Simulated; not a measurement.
# How long does CCSDT(Q) take for GaP?

GaP has 2 atoms, and is taken here with a charge of −1 and with spin multiplicity 6, which need not be its ground state. A run at the CCSDT(Q)/aug-cc-pVTZ level (109 basis functions) needed 21 s, on one NVIDIA H100 GPU and 2 threads of an AMD EPYC 7R13 (Zen 3).

Neighbour distances: Ga–P 2.35 Å. Single points, run with an electronic-structure code.

| Method | Basis | Energy (hartree) | Correlation energy (hartree) | Wall time | Hardware | Notes |
| --- | --- | --- | --- | --- | --- | --- |
| BLYP | aug-cc-pVTZ (109 functions) | −2266.19322 | – | 5.0 s | 1 × NVIDIA H100 + 2 threads, AMD EPYC 7R13 (Zen 3) | unrestricted |
| PBE | aug-cc-pVTZ (109 functions) | −2265.67948 | – | 12 s | 1 × NVIDIA H100 + 2 threads, AMD EPYC 7R13 (Zen 3) | unrestricted |
| r²SCAN | aug-cc-pVTZ (109 functions) | −2266.09391 | – | 9.0 s | 1 × NVIDIA H100 + 2 threads, AMD EPYC 7R13 (Zen 3) | unrestricted |
| HF | aug-cc-pVTZ (109 functions) | −2263.96399 | – | 10 s | 1 thread, AMD EPYC 7R13 (Zen 3) | unrestricted |
| B3LYP | aug-cc-pVTZ (109 functions) | −2266.19074 | – | 7.5 s | 1 × NVIDIA H100 + 2 threads, AMD EPYC 7R13 (Zen 3) | unrestricted |
| PBE0 | aug-cc-pVTZ (109 functions) | −2265.74886 | – | 6.0 s | 1 × NVIDIA H100 + 2 threads, AMD EPYC 7R13 (Zen 3) | unrestricted |
| ωB97M-V | aug-cc-pVTZ (109 functions) | −2265.99551 | – | 5.5 s | 1 × NVIDIA H100 + 2 threads, AMD EPYC 7R13 (Zen 3) | unrestricted |
| B2PLYP | aug-cc-pVTZ (109 functions) | −2265.58620 | – | 2.7 s | 1 × NVIDIA H100 + 2 threads, AMD EPYC 7R13 (Zen 3) | 19 frozen orbitals; unrestricted |
| MP2 | aug-cc-pVDZ (63 functions) | −2263.99874 | −0.11917 | 26 s | 1 thread, Intel Xeon at 2.5 GHz | 19 frozen orbitals; restricted open-shell |
| RPA@PBE | aug-cc-pVTZ (109 functions) | −2264.23930 | −0.31002 | 16 s | 1 × NVIDIA H100 + 2 threads, AMD EPYC 7R13 (Zen 3) | 19 frozen orbitals; unrestricted |
| CCSD(T) | aug-cc-pVTZ (109 functions) | −2264.14098 | −0.17695 | 14 s | 1 × NVIDIA H100 + 2 threads, AMD EPYC 7R13 (Zen 3) | 19 frozen orbitals; unrestricted |
| CCSDT(Q) | aug-cc-pVTZ (109 functions) | −2264.14314 | −0.17911 | 21 s | 1 × NVIDIA H100 + 2 threads, AMD EPYC 7R13 (Zen 3) | 19 frozen orbitals; unrestricted |

No ratio to PBE/aug-cc-pVTZ is drawn for the higher levels, because of different hardware or settings or searches for a lower state. The highest filled level lies above zero in at least one run, where the extra charge is then held only by the finite basis. CCSDT(Q)/aug-cc-pVTZ lies 2.16 millihartree below CCSD(T)/aug-cc-pVTZ.

The CCSDT(Q)/aug-cc-pVTZ run was launched with `dft run in.yaml --threads 2 --pin off --events-out ev --progress --plain --max-ram 24576MiB --backend cuda --devices 0, --max-vram 18GiB`.

Times are wall-clock times, each measured once on a host shared with other jobs, which makes it rough. Other jobs may have used the GPU too. The program was a development build of December 2026, and later builds may differ in speed. Unless noted, its times include a search for a lower state from other starts. The results hold for the settings shown, and need not be converged.
